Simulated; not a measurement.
# C2H2ClFNa at 2 levels of theory: results, times and hardware

C2H2ClFNa (SMILES FC[C]([Na])Cl) has 7 atoms, and is taken here as neutral and with spin multiplicity 2. A run at the r²SCAN-D4/def2-SVP level (85 basis functions) finished in 7.5 s, on 1 thread of an Arm Neoverse V2. Every run below took under ten seconds.

Neighbour distances include: C–Cl 1.74 Å, Na–C 2.29 Å, C–F 1.40 Å, C–C 1.50 Å. Single points, run with an electronic-structure code. Settings: unrestricted. Hardware for each run: 1 thread of an Arm Neoverse V2.

| Method | Basis | Energy (hartree) | Wall time | Notes |
| --- | --- | --- | --- | --- |
| r²SCAN-D4 | def2-SVP (85 functions) | −799.18658 | 7.5 s | no search from other starts |
| HF | STO-3G (35 functions) | −788.37560 | 0.28 s |  |

No cost ratio is given, since the runs differ in settings.

The r²SCAN-D4/def2-SVP run was launched with `dft run input.yaml --threads 1 --pin off --max-ram 2610MiB --events-out events.jsonl --progress --plain --runs-dir runs`.

Each time is the wall time of a single run on a host shared with other jobs, which makes it rough. The program was a development build of December 2026, and later builds may differ in speed. Unless noted, its times include a search for a lower state from other starts. The results hold for the settings shown, and need not be converged.
